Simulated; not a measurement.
# Ba3V2O8 at 2 levels of theory: results, times and hardware

The system is a crystal of composition Ba3V2O8. A run at the r²SCAN level (13 atoms, 4×4×4 k mesh) finished in 35 s, on 1 thread of an Intel Xeon Platinum 8488C (Sapphire Rapids).

Cell: 13 atoms, space group R-3m, edges of 7.854 Å, angles of 43.3°, 15.88 Å³ per atom. Single points with forces, stress, populations and field gradients, computed with an electronic-structure code. Settings: a 4×4×4 k mesh; no spin polarisation. Each one ran with 1 thread of an Intel Xeon Platinum 8488C (Sapphire Rapids).

| Method | Basis | Gap (eV) | Pressure (GPa) | Largest force (eV/Å) | Wall time | Notes |
| --- | --- | --- | --- | --- | --- | --- |
| PBE | PAW, 420 eV | 3.73 | 1.9 | 0.001 | 13 s |  |
| r²SCAN | PAW, 500 eV | 4.12 | −0.9 | 0.398 | 35 s | also fields on a grid |

No cost ratio is given, since the runs differ in settings.

The r²SCAN run was launched with `dft run input.yaml --threads 1 --pin off --max-ram 2560MiB --backend cpu --events-out ev --progress --plain --runs-dir out`.

Times are wall-clock times, each measured once on a shared host, where other jobs can slow it. The program was a development build of December 2026, and later builds may differ in speed. Gaps are read on the k mesh, which can miss the band edges. The results hold for the settings shown, and need not be converged.
